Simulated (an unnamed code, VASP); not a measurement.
# Cs3MoN3 at 2 levels of theory: results, times and hardware

The system is a crystal of composition Cs3MoN3. A relaxation of cell and atoms at the r²SCAN+rVV10 level (7 atoms, 6×6×6 k mesh) needed 61 s in the unnamed code, on 4 threads of an Arm Neoverse V2.

Starting cell: 7 atoms, space group R3m, edges of 7.522 Å, angles of 117.4°, 25.02 Å³ per atom. Relaxation of cell and atoms, computed with the unnamed code. Settings: plane waves to 500 eV with PAW; a 6×6×6 k mesh; no spin polarisation. r²SCAN+rVV10 took 61 s on 4 threads of an Arm Neoverse V2. Result: relaxed volume 25.44 Å³/atom, gap 1.75 eV.

Another cell: 7 atoms, edges of 7.299, 8.026 and 7.515 Å, angles of 124.1°, 114.2° and 114.6°, 24.80 Å³ per atom. Single point with forces and stress, computed with VASP 6.6.1. Settings: plane waves to 600 eV with PAW (Cs_sv, Mo_sv, N); a 6×6×6 k mesh; no spin polarisation; PBEsol. Result: gap 1.41 eV, pressure 0.2 GPa, largest force 0.053 eV/Å.

The r²SCAN+rVV10 run was launched with `dft run input.yaml --threads 4 --pin off --max-ram 4608MiB --backend cpu --events-out ev --progress --plain --runs-dir out`.

Times are wall-clock times, each measured once on a shared host, where other jobs can slow it. The unnamed code was a development build of December 2026, and later builds may differ in speed. Gaps are read on the k mesh, which can miss the band edges. The results hold for the settings shown, and need not be converged.
